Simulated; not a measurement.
# What HF and r²SCAN cost for GaGeSiHO

GaGeSiHO has 5 atoms, and is taken here as neutral and with spin multiplicity 1. A run at the r²SCAN-D4/def2-SVP level (101 basis functions) finished in 1.9 s, on 1 thread of an Intel Xeon 6975P-C (Granite Rapids). Every run below took under ten seconds.

Neighbour distances: Ga–Ge 2.60 Å, Ga–Si 2.55 Å, Ge–O 1.84 Å, Si–O 1.62 Å. No bond of normal length joins GaGeSiO and H, which come within 1.92 Å. Single points, run with an electronic-structure code. Each one ran with 1 thread of an Intel Xeon 6975P-C (Granite Rapids).

| Method | Basis | Energy (hartree) | HOMO–LUMO gap (eV) | Wall time | Notes |
| --- | --- | --- | --- | --- | --- |
| r²SCAN-D4 | def2-SVP (101 functions) | −4366.42722 | 1.26 | 1.9 s | no search from other starts |
| HF | STO-3G (51 functions) | −4312.52214 | – | 1.5 s |  |

No cost ratio is given, since the runs differ in settings.

The r²SCAN-D4/def2-SVP run was launched with `dft run input.yaml --threads 1 --pin off --max-ram 2610MiB --events-out events.jsonl --progress --plain --runs-dir runs`.

Times are wall-clock times, each measured once on a shared host, where other jobs can slow it. The times of the program are those of a development build of December 2026. Unless noted, its times include a search for a lower state from other starts. Results belong to these settings; their convergence is not shown here.
